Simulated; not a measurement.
# What BLYP and CCSD(T) cost for CH7InOSSi

CH7InOSSi has 12 atoms, and is taken here as neutral and with spin multiplicity 1. A run at the CCSD(T)/def2-SVP level (125 basis functions) took 15 s, on 4 threads of an Arm Neoverse V1. Every run below took under a minute.

Neighbour distances include: In–S 2.47 Å, In–Si 2.57 Å, In–O 2.52 Å, C–S 1.81 Å. Single points, run with an electronic-structure code. Settings: core potential. Hardware for each run: 4 threads of an Arm Neoverse V1.

| Method | Basis | Energy (hartree) | Correlation energy (hartree) | HOMO–LUMO gap (eV) | Dipole (D) | Wall time | Notes |
| --- | --- | --- | --- | --- | --- | --- | --- |
| BLYP-D4 | def2-TZVPP (294 functions) | −995.37074 | – | 3.19 | – | 3.6 s |  |
| revPBE-D4 | def2-TZVPP (294 functions) | −995.35124 | – | 3.31 | – | 3.4 s |  |
| B97M-V | def2-TZVPP (294 functions) | −995.24965 | – | 3.60 | – | 16 s |  |
| r²SCAN-D4 | def2-TZVPP (294 functions) | −995.40141 | – | 3.71 | 1.72 | 8.5 s | also forces |
| HSE06-D4 | def2-TZVPP (294 functions) | −995.03869 | – | 4.35 | – | 7.0 s |  |
| PBE0-D4 | def2-TZVPP (294 functions) | −995.06078 | – | 5.10 | – | 6.0 s |  |
| r²SCAN0-D4 | def2-TZVPP (294 functions) | −995.34448 | – | 5.39 | – | 10 s |  |
| PBE-QIDH | def2-TZVPP (294 functions) | −994.66027 | – | – | – | 11 s | 16 frozen orbitals |
| MP2 | def2-TZVPP (294 functions) | −993.57162 | −1.01242 | – | – | 7.0 s | 16 frozen orbitals |
| RPA@PBE | def2-TZVPP (294 functions) | −994.11995 | −1.63956 | – | – | 14 s | 16 frozen orbitals |
| CCSD(T) | def2-SVP (125 functions) | −992.91188 | −0.73743 | – | – | 15 s | 16 frozen orbitals |

With matching settings and hardware, PBE-QIDH/def2-TZVPP took about 2.9 times as long as BLYP-D4/def2-TZVPP, MP2/def2-TZVPP about 1.9 times and RPA@PBE/def2-TZVPP about 3.9 times. No ratio to BLYP-D4/def2-TZVPP is drawn for r²SCAN-D4/def2-TZVPP or CCSD(T)/def2-SVP, since the runs differ in settings.

The CCSD(T)/def2-SVP run was launched with `dft run in.yaml --threads 4 --pin off --events-out ev --progress --plain --max-ram 10444MiB`.

Times are wall-clock times, each measured once on a shared host, where other jobs can slow it. The program was a development build of December 2026, and later builds may differ in speed. Unless noted, its times include a search for a lower state from other starts. Results belong to these settings; their convergence is not shown here.
